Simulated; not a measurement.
# What PBE and RPA@PBE cost for C38H24F6O12S6

C38H24F6O12S6 (SMILES FC(F)(F)c1sc(-c2sc(-c3sc(-c4sc(-c5sc(-c6sc(C(F)(F)F)c7c6OCCO7)c6c5OCCO6)c5c4OCCO5)c4c3OCCO4)c3c2OCCO3)c2c1OCCO2) has 86 atoms, and is taken here as neutral and with spin multiplicity 1. A run at the RPA@PBE/def2-SVP level (1012 basis functions) needed 20 s, on one NVIDIA H100 GPU and 11 threads of an AMD EPYC 7R13 (Zen 3), building on an earlier run. Every run below took under a minute.

Neighbour distances include: C–S 1.74 to 1.76 Å, C–F 1.36 Å, C–O 1.36 to 1.43 Å, C–C 1.39 to 1.52 Å. Single points, run with an electronic-structure code. Settings: no search from other starts. Each one ran with one NVIDIA H100 GPU and 11 threads of an AMD EPYC 7R13 (Zen 3).

| Method | Basis | Energy (hartree) | Correlation energy (hartree) | HOMO–LUMO gap (eV) | Wall time | Notes |
| --- | --- | --- | --- | --- | --- | --- |
| PBE-D4 | def2-TZVP (2102 functions) | −5350.40660 | – | 1.42 | 14 s | density fitting; started from an earlier run |
| r²SCAN-D4 | def2-SVP (1012 functions) | −5348.74950 | – | 1.55 | 5.5 s | density fitting; started from an earlier run |
| HF | 6-31G (630 functions) | −5331.26383 | – | 6.79 | 7.0 s | density fitting |
| B3LYP-D4 | 6-31G (630 functions) | −5352.29382 | – | 2.37 | 7.5 s | density fitting |
| PBE0-D4 | def2-TZVP (2102 functions) | −5350.61720 | – | 2.61 | 21 s | density fitting; started from an earlier run |
| MP2 | def2-SVP (1012 functions) | −5338.88738 | −9.05334 | – | 35 s | 86 frozen orbitals; started from an earlier run |
| RPA@PBE | def2-SVP (1012 functions) | −5342.90949 | −13.63937 | – | 20 s | 86 frozen orbitals; started from an earlier run |

No ratio to PBE-D4/def2-TZVP is drawn for the higher levels, because of different settings or a start from an earlier run.

The RPA@PBE/def2-SVP run was launched with `dft run in.yaml --threads 11 --pin off --events-out ev --progress --plain --max-ram 174080MiB --backend cuda --devices 0, --max-vram 75GiB`.

Times are wall-clock times, each measured once on a host shared with other jobs, which makes it rough. The times of the program are those of a development build of December 2026. Results belong to these settings; their convergence is not shown here.
